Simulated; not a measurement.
# What HF and r²SCAN cost for CH3AlSn

CH3AlSn (SMILES [CH2]1[Al+][SnH-]1) has 6 atoms, and is taken here as neutral and with spin multiplicity 1. A run at the r²SCAN-D4/def2-SVP level (73 basis functions) took 1.4 s, on 2 threads of an Arm Neoverse V2. Every run below took under ten seconds.

Neighbour distances include: Al–Sn 2.66 Å, Sn–C 2.43 Å, Al–C 1.93 Å, Sn–H 1.84 Å. Single points, run with an electronic-structure code. Hardware for each run: 2 threads of an Arm Neoverse V2.
- r²SCAN-D4 (def2-SVP, 73 functions; no search from other starts; core potential): 1.4 s; energy −496.48122 hartree
- HF (STO-3G, 44 functions): 0.38 s; energy −6241.31383 hartree

No ratio is drawn from the two times, since the runs differ in settings.

The r²SCAN-D4/def2-SVP run was launched with `dft run input.yaml --threads 2 --pin off --max-ram 4350MiB --events-out events.jsonl --progress --plain --runs-dir runs`.

Each time is the wall time of a single run on a host shared with other jobs, which makes it rough. The program was a development build of December 2026, and later builds may differ in speed. Unless noted, its times include a search for a lower state from other starts. Results belong to these settings; their convergence is not shown here.
